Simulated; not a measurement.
C3H4Si: results and run times by method

C3H4Si has 8 atoms, and is taken here as neutral and with spin multiplicity 1. A run at the CCSD(T)/def2-TZVPP level (191 basis functions) finished in 59 s, on 2 threads of an Arm Neoverse V1. Every run below took under a minute.

Neighbour distances: Si–C 1.78 to 1.80 Å, C–C 1.48 to 1.88 Å, Si–H 1.48 Å, C–H 1.09 Å. Single points, computed with an electronic-structure code. Settings: def2-TZVPP (191 functions). Hardware for each run: 2 threads of an Arm Neoverse V1.

Method     Energy (hartree)  Correlation energy (hartree)  HOMO–LUMO gap (eV)  Wall time  Notes
PBE-D4     −405.77898        –                             –                   2.4 s
r²SCAN-D4  −405.97506        –                             –                   5.5 s
B3LYP-D4   −406.09955        –                             –                   3.0 s
PBE0-D4    −405.80695        –                             3.44                3.6 s
ωB97M-V    −405.99146        –                             –                   11 s
CCSD(T)    −405.36504        −0.67466                      –                   59 s       8 frozen orbitals

On like hardware and at like settings, r²SCAN-D4 took about 2.3 times as long as PBE-D4, ωB97M-V about 4.7 times and CCSD(T) about 25 times.

The CCSD(T) run was launched with:
    dft run in.yaml --threads 2 --pin off --events-out ev --progress --plain --max-ram 4352MiB

Times are wall-clock times, each measured once on a shared host, where other jobs can slow it. The times of the program are those of a development build of December 2026. Unless noted, its times include a search for a lower state from other starts. Results belong to these settings; their convergence is not shown here.
